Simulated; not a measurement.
# Timings for Si2HO: PBE, CCSDT(Q) and more

Si2HO has 4 atoms, and is taken here with a charge of +1 and with spin multiplicity 5, which need not be its ground state. A run at the CCSDT(Q)/cc-pVDZ level (55 basis functions) took 82 s, on 1 thread of an Arm Neoverse V2. Every run below took under five minutes.

Neighbour distances: Si–Si 2.29 Å, Si–O 1.53 Å, Si–H 1.50 Å. Single points, computed with an electronic-structure code. Settings: cc-pVDZ (55 functions); unrestricted. Each one ran with 1 thread of an Arm Neoverse V2.

| Method | Energy (hartree) | Correlation energy (hartree) | Wall time | Notes |
| --- | --- | --- | --- | --- |
| PBE | −653.91919 | – | 5.5 s |  |
| r²SCAN | −654.20840 | – | 17 s |  |
| HF | −652.88744 | – | 2.6 s |  |
| B3LYP | −654.32391 | – | 3.5 s |  |
| PBE0 | −653.97159 | – | 5.5 s |  |
| ωB97M-V | −654.22584 | – | 16 s |  |
| B2PLYP | −653.97735 | – | 7.0 s | 11 frozen orbitals |
| MP2 | −653.13590 | −0.24846 | 3.8 s | 11 frozen orbitals; also forces |
| RPA@PBE | −653.33359 | −0.49844 | 8.5 s | 11 frozen orbitals |
| BCCD | −653.17432 | −0.28688 | 12 s | 11 frozen orbitals |
| CCSD(T) | −653.18373 | −0.29629 | 12 s | 11 frozen orbitals |
| CCSDT(Q) | −653.18644 | −0.29899 | 82 s | 11 frozen orbitals |

No ratio to PBE is drawn for the higher levels, because of different settings or searches for a lower state. CCSDT(Q) lies 2.71 millihartree below CCSD(T).

The CCSDT(Q) run was launched with `dft run in.yaml --threads 1 --pin off --events-out ev --progress --plain --max-ram 2393MiB`.

Each time is the wall time of a single run on a shared host, where other jobs can slow it. The program was a development build of December 2026, and later builds may differ in speed. Unless noted, its times include a search for a lower state from other starts. The results hold for the settings shown, and need not be converged.
